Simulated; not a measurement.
# The cost of calculations on C5H8BN

C5H8BN (SMILES CBn1cccc1) has 15 atoms, and is taken here as neutral and with spin multiplicity 3, which need not be its ground state. A run at the PBE0/def2-SVPD level (204 basis functions) needed 11 s, on 4 threads of an Arm Neoverse V2.

Neighbour distances include: C–N 1.40 Å, C–C 1.37 to 1.44 Å, B–N 1.44 Å, B–C 1.56 Å. Single point, computed with an electronic-structure code. Settings: def2-SVPD (204 functions); unrestricted. PBE0 took 11 s on 4 threads of an Arm Neoverse V2. Result: energy −274.32925 hartree.

Another geometry was used too. Neighbour distances include: C–N 1.38 Å, C–C 1.36 to 1.42 Å, B–N 1.42 Å, B–C 1.58 Å. Single point, run with an electronic-structure code. Settings: def2-SVP (138 functions); unrestricted; no search from other starts. r²SCAN-D4 took 4.2 s on 4 threads of an Arm Neoverse V2. Result: energy −274.48222 hartree.

The PBE0/def2-SVPD run was launched with `dft run input.yaml --threads 4 --pin off --max-ram 7830MiB --events-out events.jsonl --progress --plain --runs-dir runs`.

Times are wall-clock times, each measured once on a host shared with other jobs, which makes it rough. The program was a development build of December 2026, and later builds may differ in speed. Unless noted, its times include a search for a lower state from other starts. Results belong to these settings; their convergence is not shown here.
